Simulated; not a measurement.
# Timings for B2H2OF: PBE, CCSD(T) and more

B2H2OF has 6 atoms, and is taken here as neutral and with spin multiplicity 2. A run at the CCSD(T)/def2-TZVPP level (152 basis functions) finished in 84 s, on 2 threads of an Arm Neoverse V1. Every run below took under five minutes.

Neighbour distances include: B–F 1.76 Å, B–O 1.21 Å, B–B 1.61 Å, F–H 0.93 Å. Single points, run with an electronic-structure code. Settings: def2-TZVPP (152 functions); unrestricted. Each one ran with 2 threads of an Arm Neoverse V1.
- PBE-D4: 2.8 s; energy −225.76381 hartree
- r²SCAN-D4: 6.0 s; energy −225.90633 hartree
- B3LYP-D4: 3.1 s; energy −226.03254 hartree
- PBE0-D4: 2.6 s; energy −225.76789 hartree
- ωB97M-V: 11 s; energy −225.94431 hartree
- CCSD(T) (4 frozen orbitals): 84 s; energy −225.59996 hartree, correlation energy −0.71260 hartree

No ratio to PBE-D4 is drawn for the higher levels, because of different settings or searches for a lower state.

The CCSD(T) run was launched with `dft run in.yaml --threads 2 --pin off --events-out ev --progress --plain --max-ram 4352MiB`.

Each time is the wall time of a single run on a shared host, where other jobs can slow it. The times of the program are those of a development build of December 2026. Unless noted, its times include a search for a lower state from other starts. Results belong to these settings; their convergence is not shown here.
